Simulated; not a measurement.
# The cost of calculations on OsCl4

The system is a crystal of composition OsCl4. A relaxation of cell and atoms at the r²SCAN level (5 atoms, 6×6×9 k mesh) took 47 s, on 2 threads of an AMD EPYC 9R45 (Zen 5).

Starting cell: 5 atoms, space group Cmmm, edges of 5.749, 5.749 and 3.560 Å, angles of 90°, 90° and 92.8°, 23.50 Å³ per atom. Relaxations of cell and atoms, computed with an electronic-structure code.
- PBE (plane waves to 420 eV with PAW; 6×6×10 mesh; spin-polarised; also populations): 7.4 min on 1 thread of an Arm Neoverse V2; relaxed volume 30.36 Å³/atom, gap 0.58 eV, net moment 2.00 μB
- PBEsol (plane waves to 420 eV with PAW; 6×6×10 mesh; spin-polarised; also populations): 4.4 min on 1 thread of an Intel Xeon Platinum 8259CL (Cascade Lake); relaxed volume 25.28 Å³/atom, gap 0.23 eV, net moment 2.00 μB
- r²SCAN (plane waves to 500 eV with PAW (an earlier set); 6×6×9 mesh; no spin polarisation): 47 s on 2 threads of an AMD EPYC 9R45 (Zen 5); relaxed volume 23.97 Å³/atom, no gap

No ratio to PBE is drawn for r²SCAN, since the runs differ in hardware and settings.

The r²SCAN run was launched with `dft run input.yaml --threads 2 --pin off --max-ram 5632MiB --backend cpu --events-out ev --progress --plain --runs-dir out`.

Each time is the wall time of a single run on a host shared with other jobs, which makes it rough. The times of the program are those of a development build of December 2026. With spin, its times can include a search for a lower state. Gaps are read on the k mesh, which can miss the band edges. Results belong to these settings; their convergence is not shown here.
